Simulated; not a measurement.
The cost of calculations on C16H21B

C16H21B (SMILES Cc1ccc(C23CB4CC(CC(C4)C2)C3)cc1) has 38 atoms, and is taken here as neutral and with spin multiplicity 1. A run at the r²SCAN-D4/def2-SVP level (343 basis functions) needed 3.6 s, on 8 threads of an Intel Xeon 6975P-C (Granite Rapids). Every run below took under ten seconds.

Neighbour distances: C–C 1.38 to 1.56 Å, B–C 1.57 Å, C–H 1.08 to 1.10 Å. Single points, computed with an electronic-structure code. Each one ran with 8 threads of an Intel Xeon 6975P-C (Granite Rapids).

Method     Basis                     Energy (hartree)  HOMO–LUMO gap (eV)  Wall time  Notes
r²SCAN-D4  def2-SVP (343 functions)  −646.38111        4.69                3.6 s      no search from other starts
HF         STO-3G (106 functions)    −635.20323        –                   0.78 s

No ratio is drawn from the two times, since the runs differ in settings.

The r²SCAN-D4/def2-SVP run was launched with:
    dft run input.yaml --threads 8 --pin off --max-ram 20880MiB --events-out events.jsonl --progress --plain --runs-dir runs

Each time is the wall time of a single run on a shared host, where other jobs can slow it. The program was a development build of December 2026, and later builds may differ in speed. Unless noted, its times include a search for a lower state from other starts. Results belong to these settings; their convergence is not shown here.
